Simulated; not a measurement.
# The cost of calculations on AlH2ClF

AlH2ClF has 5 atoms, and is taken here as neutral and with spin multiplicity 2. A geometry optimisation at the PBE0/cc-pVDZ level (60 basis functions) needed 74 s, on 1 thread of an Arm Neoverse V2. Every run below took under five minutes.

Neighbour distances at the start: Al–Cl 2.15 Å, Al–H 1.60 Å, F–H 0.93 Å. No bond of normal length joins AlHCl and HF, which come within 2.76 Å. Geometry optimisation, run with an electronic-structure code. Settings: cc-pVDZ (60 functions); unrestricted. PBE0 took 74 s on 1 thread of an Arm Neoverse V2. Result: energy −803.34866 hartree, dipole 1.33 D.

Neighbour distances at the start: Al–Cl 2.21 Å, Al–H 1.62 Å, F–H 0.96 Å. No bond of normal length joins AlHCl and HF, which come within 2.59 Å. Geometry optimisation, run with an electronic-structure code. Settings: cc-pVDZ (60 functions); unrestricted. revPBE-D4 took 55 s on 1 thread of an Arm Neoverse V2. Result: energy −803.54449 hartree, dipole 1.14 D.

The PBE0 run was launched with `dft run input.yaml --threads 1 --pin off --max-ram 2048MiB --backend cpu --events-out ev --progress --plain --runs-dir out`.

Each time is the wall time of a single run on a host shared with other jobs, which makes it rough. The times of the program are those of a development build of December 2026. Unless noted, its times include a search for a lower state from other starts. The results hold for the settings shown, and need not be converged.
